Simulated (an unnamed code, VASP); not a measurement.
# The cost of calculations on HfCdO3

The system is a crystal of composition HfCdO3. A run at the HSE06 level (5 atoms, 4×4×4 k mesh) took 20 s in the unnamed code, on 4 threads of an Arm Neoverse V1.

Cell: 5 atoms, space group Pm-3m, edges of 4.071 Å, angles of 90°, 13.50 Å³ per atom. Single points with forces and stress, run with the unnamed code. Settings: no spin polarisation.

| Method | Basis | k mesh | Gap (eV) | Pressure (GPa) | Wall time | Hardware | Notes |
| --- | --- | --- | --- | --- | --- | --- | --- |
| PBE | PAW, 420 eV | 4×4×4 | none | 5.2 | 1.1 s | 4 threads, Arm Neoverse V1 | also fields on a grid |
| r²SCAN | PAW, 500 eV | 6×6×6 | none | 0.0 | 4.3 s | 2 threads, AMD EPYC 7R13 (Zen 3) | also bands on a path |
| HSE06 | PAW, 420 eV | 4×4×4 | 0.69 | 0.2 | 20 s | 4 threads, Arm Neoverse V1 | also fields on a grid |
| PBE0 | PAW, 420 eV | 4×4×4 | 1.38 | 0.2 | 22 s | 1 × NVIDIA H100 + 2 threads, AMD EPYC 7R13 (Zen 3) | also bands on a path and fields on a grid |

At the same numerical settings on the same kind of machine, HSE06 took about 18 times as long as PBE. No ratio to PBE is drawn for r²SCAN or PBE0, since the runs differ in hardware and settings. HSE06 gives a gap of 0.69 eV where PBE gives none.

Starting cell: 5 atoms, space group Pm-3m, edges of 4.200 Å, angles of 90°, 14.82 Å³ per atom. Relaxations of cell and atoms, computed with VASP 6.6.1. Settings: a 4×4×4 k mesh; no spin polarisation.

| Method | Basis | Relaxed volume (Å³/atom) | Gap (eV) | Hardware |
| --- | --- | --- | --- | --- |
| PBE | PAW (Cd, Hf_pv, O), 600 eV | 13.93 | none | 1 MPI rank, AMD EPYC 7R13 (Zen 3) |
| r²SCAN | PAW (Cd, Hf_pv, O), 660 eV | 13.52 | none | 1 MPI rank, Intel Xeon |

The HSE06 run was launched with `dft run input.yaml --threads 4 --pin off --max-ram 4608MiB --backend cpu --events-out ev --progress --plain --runs-dir out`.

Each time is the wall time of a single run on a shared host, where other jobs can slow it. Other jobs may have used the GPU too. The times of the unnamed code are those of a development build of December 2026. Gaps are read on the k mesh, which can miss the band edges. Results belong to these settings; their convergence is not shown here.
